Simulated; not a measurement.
# How long does CCSD(T) take for MgB2H4O?

MgB2H4O has 8 atoms, and is taken here as neutral and with spin multiplicity 1. A run at the CCSD(T)/def2-TZVPP level (181 basis functions) finished in 28 s, on 2 threads of an Intel Xeon 6975P-C (Granite Rapids). Every run below took under a minute.

Neighbour distances include: Mg–B 2.40 Å, B–O 1.61 Å, B–B 1.50 Å, Mg–H 1.71 Å. Single points, run with an electronic-structure code. Settings: def2-TZVPP (181 functions). Each run used 2 threads of an Intel Xeon 6975P-C (Granite Rapids).

| Method | Energy (hartree) | Correlation energy (hartree) | HOMO–LUMO gap (eV) | Wall time | Notes |
| --- | --- | --- | --- | --- | --- |
| PBE-D4 | −327.10456 | – | – | 1.7 s |  |
| r²SCAN-D4 | −327.29043 | – | – | 2.8 s |  |
| B3LYP-D4 | −327.43176 | – | – | 2.1 s |  |
| PBE0-D4 | −327.13221 | – | 4.46 | 2.1 s |  |
| ωB97M-V | −327.32177 | – | – | 6.5 s |  |
| CCSD(T) | −326.85958 | −0.72953 | – | 28 s | 4 frozen orbitals |

At the same numerical settings on the same kind of machine, r²SCAN-D4 took about 1.7 times as long as PBE-D4, ωB97M-V about 3.9 times and CCSD(T) about 17 times.

The CCSD(T) run was launched with `dft run in.yaml --threads 2 --pin off --events-out ev --progress --plain --max-ram 4352MiB`.

Each time is the wall time of a single run on a host shared with other jobs, which makes it rough. The times of the program are those of a development build of December 2026. Unless noted, its times include a search for a lower state from other starts. The results hold for the settings shown, and need not be converged.
